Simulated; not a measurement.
# How long does r²SCAN take for FeF4?

The system is a sheet of composition FeF4. A run at the r²SCAN level (5 atoms, 10×10×1 k mesh) needed 2.0 min, on 4 threads of an Arm Neoverse V1. Every run below took under five minutes.

Cell: 5 atoms, edges of 3.832, 3.832 and 31.350 Å, angles of 90°. Single points with forces, stress and populations, run with an electronic-structure code. Settings: spin-polarised. Hardware for each run: 4 threads of an Arm Neoverse V1.

| Method | Basis | k mesh | Gap (eV) | Largest force (eV/Å) | Net moment (μB) | Wall time | Notes |
| --- | --- | --- | --- | --- | --- | --- | --- |
| PBE | PAW, 420 eV | 4×4×1 | none | 0.038 | 3.88 | 5.6 s |  |
| r²SCAN | PAW, 500 eV | 10×10×1 | none | – | 4.00 | 2.0 min | also bands on a path, DOS, Bader charges and fields on a grid |

No ratio is drawn from the two times, since the runs differ in settings.

The r²SCAN run was launched with `dft run input.yaml --threads 4 --pin off --max-ram 8192MiB --backend cpu --events-out ev --progress --plain --runs-dir out`.

Times are wall-clock times, each measured once on a shared host, where other jobs can slow it. The times of the program are those of a development build of December 2026. With spin, its times can include a search for a lower state. Some runs may not have reached the lowest state. The results hold for the settings shown, and need not be converged.
